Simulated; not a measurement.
# C4H4F: results and run times by method

C4H4F (SMILES Cc1[cH+]c1F) has 9 atoms, and is taken here with a charge of +1 and with spin multiplicity 3, which need not be its ground state. A run at the PBE0/def2-TZVPD level (224 basis functions) took 73 s, on 1 thread of an Intel Xeon Platinum 8488C (Sapphire Rapids). Every run below took under five minutes.

Neighbour distances: C–F 1.26 Å, C–C 1.35 to 1.45 Å, C–H 1.09 to 1.10 Å. Single point, run with an electronic-structure code. Settings: def2-TZVPD (224 functions); unrestricted. PBE0 took 73 s on 1 thread of an Intel Xeon Platinum 8488C (Sapphire Rapids). Result: energy −253.88758 hartree.

Another geometry was used too. Neighbour distances: C–F 1.26 Å, C–C 1.37 to 1.43 Å, C–H 1.07 to 1.10 Å. Single point, computed with an electronic-structure code. Settings: def2-SVP (90 functions); unrestricted; no search from other starts. r²SCAN-D4 took 4.5 s on 1 thread of an Intel Xeon Platinum 8488C (Sapphire Rapids). Result: energy −253.75287 hartree.

The PBE0/def2-TZVPD run was launched with `dft run input.yaml --threads 1 --pin off --max-ram 2610MiB --events-out events.jsonl --progress --plain --runs-dir runs`.

Times are wall-clock times, each measured once on a shared host, where other jobs can slow it. The program was a development build of December 2026, and later builds may differ in speed. Unless noted, its times include a search for a lower state from other starts. The results hold for the settings shown, and need not be converged.
